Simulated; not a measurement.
# How long does r²SCAN take for C4H10SSi?

C4H10SSi (SMILES [SiH3]SC1CCC1) has 16 atoms, and is taken here as neutral and with spin multiplicity 1. A run at the r²SCAN-D4/def2-SVP level (142 basis functions) took 1.8 s, on 4 threads of an Arm Neoverse V2. Every run below took under ten seconds.

Neighbour distances include: Si–S 2.14 Å, C–S 1.83 Å, C–C 1.53 to 1.54 Å, Si–H 1.45 to 1.46 Å. Single points, run with an electronic-structure code. Each run used 4 threads of an Arm Neoverse V2.

| Method | Basis | Energy (hartree) | Wall time | Notes |
| --- | --- | --- | --- | --- |
| r²SCAN-D4 | def2-SVP (142 functions) | −845.62981 | 1.8 s | no search from other starts |
| HF | STO-3G (48 functions) | −834.24447 | 0.16 s |  |

No cost ratio is given, since the runs differ in settings.

The r²SCAN-D4/def2-SVP run was launched with `dft run input.yaml --threads 4 --pin off --max-ram 7830MiB --events-out events.jsonl --progress --plain --runs-dir runs`.

Each time is the wall time of a single run on a shared host, where other jobs can slow it. The program was a development build of December 2026, and later builds may differ in speed. Unless noted, its times include a search for a lower state from other starts. The results hold for the settings shown, and need not be converged.
